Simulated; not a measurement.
# Timings for CH4AlFS: PBE, CCSD(T) and more

CH4AlFS has 8 atoms, and is taken here as neutral and with spin multiplicity 1. A run at the CCSD(T)/def2-TZVP level (160 basis functions) took 37 s, on 2 threads of an Intel Xeon at 2.5 GHz (Skylake/Cascade Lake). Every run below took under a minute.

Neighbour distances at the start include: Al–S 2.56 Å, Al–F 1.69 Å, C–S 1.89 Å, Al–C 1.95 Å. Geometry optimisations, run with an electronic-structure code. Settings: def2-SVP (84 functions). Each one ran with 1 thread of an Arm Neoverse V2.

| Method | Energy (hartree) | Dipole (D) | Wall time |
| --- | --- | --- | --- |
| PBE-D4 | −780.27668 | 2.14 | 8.7 s |
| CAM-B3LYP-D4 | −780.70402 | 2.05 | 34 s |

No cost ratio is given, because of possibly different numbers of steps.

Another geometry was used too. Neighbour distances include: Al–S 2.53 Å, C–S 1.87 Å, Al–F 1.67 Å, Al–C 1.94 Å. Single point, run with an electronic-structure code. Settings: def2-TZVP (160 functions). CCSD(T) (12 frozen orbitals) took 37 s on 2 threads of an Intel Xeon at 2.5 GHz (Skylake/Cascade Lake). Result: energy −779.97349 hartree, correlation energy −0.73533 hartree.

Another geometry was used too. Neighbour distances include: Al–S 2.45 Å, C–S 1.89 Å, Al–F 1.65 Å, Al–C 1.99 Å. Single point, run with an electronic-structure code. Settings: def2-SVP (84 functions); no search from other starts. r²SCAN-D4 took 2.3 s on 2 threads of an Intel Xeon at 2.5 GHz (Skylake/Cascade Lake). Result: energy −780.61374 hartree.

The CCSD(T)/def2-TZVP run was launched with `dft run input.yaml --threads 2 --pin off --max-ram 4350MiB --events-out events.jsonl --progress --plain --runs-dir runs`.

Times are wall-clock times, each measured once on a shared host, where other jobs can slow it. The program was a development build of December 2026, and later builds may differ in speed. Unless noted, its times include a search for a lower state from other starts. The results hold for the settings shown, and need not be converged.
